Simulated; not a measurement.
# C4H7B2N at 3 levels of theory: results, times and hardware

C4H7B2N (SMILES Bc1ccc(B)[nH]1) has 14 atoms, and is taken here as neutral and with spin multiplicity 1. A run at the CCSD(T)/def2-SVP level (133 basis functions) took 24 s, on 2 threads of an Intel Xeon Platinum 8259CL (Cascade Lake). Every run below took under a minute.

Neighbour distances include: C–N 1.37 Å, C–C 1.40 to 1.42 Å, B–C 1.52 Å, N–H 1.01 Å. Single points, run with an electronic-structure code. Hardware for each run: 2 threads of an Intel Xeon Platinum 8259CL (Cascade Lake).

| Method | Basis | Energy (hartree) | Correlation energy (hartree) | Wall time | Notes |
| --- | --- | --- | --- | --- | --- |
| MP2 | def2-TZVPP (315 functions) | −260.47377 | −1.03893 | 16 s | 7 frozen orbitals |
| CCSD(T) | def2-SVP (133 functions) | −260.09447 | −0.94219 | 24 s | 7 frozen orbitals |

No cost ratio is given, since the runs differ in settings.

Another geometry was used too. Neighbour distances include: C–N 1.36 Å, C–C 1.38 to 1.41 Å, B–C 1.52 Å, N–H 1.01 Å. Single point, run with an electronic-structure code. Settings: def2-SVP (133 functions); no search from other starts. r²SCAN-D4 took 2.4 s on 2 threads of an Intel Xeon Platinum 8259CL (Cascade Lake). Result: energy −260.71238 hartree, HOMO–LUMO gap 3.39 eV.

The CCSD(T)/def2-SVP run was launched with `dft run input.yaml --threads 2 --pin off --max-ram 5220MiB --events-out events.jsonl --progress --plain --runs-dir runs`.

Each time is the wall time of a single run on a shared host, where other jobs can slow it. The program was a development build of December 2026, and later builds may differ in speed. Unless noted, its times include a search for a lower state from other starts. The results hold for the settings shown, and need not be converged.
